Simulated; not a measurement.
# Timings for C6H7PS: r²SCAN and PBE0

C6H7PS (SMILES Cc1ccc(S)pc1) has 15 atoms, and is taken here as neutral and with spin multiplicity 3, which need not be its ground state. A run at the PBE0/def2-SVPD level (227 basis functions) needed 17 s, on 2 threads of an Intel Xeon Gold 6455B (Sapphire Rapids). Every run below took under a minute.

Neighbour distances include: C–S 1.78 Å, C–P 1.74 to 1.76 Å, C–C 1.40 to 1.51 Å, S–H 1.35 Å. Single point, computed with an electronic-structure code. Settings: def2-SVPD (227 functions); unrestricted. PBE0 took 17 s on 2 threads of an Intel Xeon Gold 6455B (Sapphire Rapids). Result: energy −971.35831 hartree.

Another geometry was used too. Neighbour distances include: C–S 1.77 Å, C–P 1.73 to 1.75 Å, C–C 1.38 to 1.50 Å, S–H 1.33 Å. Single point, computed with an electronic-structure code. Settings: def2-SVP (155 functions); unrestricted; no search from other starts. r²SCAN-D4 took 4.8 s on 2 threads of an Intel Xeon Gold 6455B (Sapphire Rapids). Result: energy −971.69901 hartree.

The PBE0/def2-SVPD run was launched with `dft run input.yaml --threads 2 --pin off --max-ram 5220MiB --events-out events.jsonl --progress --plain --runs-dir runs`.

Each time is the wall time of a single run on a host shared with other jobs, which makes it rough. The times of the program are those of a development build of December 2026. Unless noted, its times include a search for a lower state from other starts. Results belong to these settings; their convergence is not shown here.
